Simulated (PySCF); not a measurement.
How long does CCSD(T) take for SiPH6?

SiPH6 has 8 atoms, and is taken here with a charge of +1 and with spin multiplicity 1. A run at the CCSD(T)/ma-def2-TZVP level (118 basis functions) needed 33 s in PySCF, on 1 thread of an Intel Xeon Platinum 8175M (Skylake). Every run below took under a minute.

Neighbour distances: P–H 1.42 to 1.44 Å, Si–H 1.49 to 1.50 Å. No bond of normal length joins SiH3 and PH3, which come within 3.03 Å. Single points, run with PySCF 2.14.0 (with in-house routines). Settings: ma-def2-TZVP (118 functions). Each one ran with 1 thread of an Intel Xeon Platinum 8175M (Skylake).

Method       Energy (hartree)  Correlation energy (hartree)  HOMO–LUMO gap (eV)  Wall time  Notes
HF           −632.84244        –                             10.02               1.0 s      density fitting
PBE0-D3(BJ)  −633.85001        –                             4.41                2.7 s      density fitting
MP2          −633.10905        −0.26661                      –                   4.5 s      10 frozen orbitals
CCSD(T)      −633.17418        −0.33174                      –                   33 s       10 frozen orbitals

On like hardware and at like settings, CCSD(T) took about 7.4 times as long as MP2. MP2 gives 80 % of the correlation energy of CCSD(T).

Times are wall-clock times, each measured once on a host shared with other jobs, which makes it rough. Results belong to these settings; their convergence is not shown here.
